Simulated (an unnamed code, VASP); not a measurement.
# Timings for AgB2: PBEsol and r²SCAN

The system is a crystal of composition AgB2. A run at the r²SCAN level (3 atoms, 12×12×12 k mesh) took 58 s in VASP, with 1 MPI rank on an Intel Xeon 6975P-C (Granite Rapids).

Cell: 3 atoms, space group Fm-3m, edges of 3.525 Å, angles of 60°, 10.33 Å³ per atom. Single points, run with VASP 6.6.1. Settings: no spin polarisation.

| Method | Basis | k mesh | Gap (eV) | Pressure (GPa) | Wall time | Hardware | Notes |
| --- | --- | --- | --- | --- | --- | --- | --- |
| PBEsol | PAW (Ag, B), 500 eV | 7×7×7 | none | 14.7 | 10 s | 1 MPI rank, Intel Xeon Platinum 8488C (Sapphire Rapids) | also fields on a grid |
| r²SCAN | PAW (Ag, B), 520 eV | 12×12×12 | none | 19.6 | 58 s | 1 MPI rank, Intel Xeon 6975P-C (Granite Rapids) | also populations |

No cost ratio is given, since the runs differ in hardware and settings. The time of r²SCAN includes a first step with PBE, which took 11 s.

The starting cell is the same as above. Relaxation of cell and atoms, run with the unnamed code. Further output: DOS, Bader charges, populations and fields on a grid. Settings: plane waves to 500 eV with PAW; a 12×12×12 k mesh; no spin polarisation; started from an earlier run; r²SCAN. Result: relaxed volume 11.42 Å³/atom, no gap.

Each step of the r²SCAN (VASP) run was launched with `mpirun -np 1 vasp_std > vasp.out`.

Times are wall-clock times, each measured once on a shared host, where other jobs can slow it. The unnamed code was a development build of December 2026. Results belong to these settings; their convergence is not shown here.
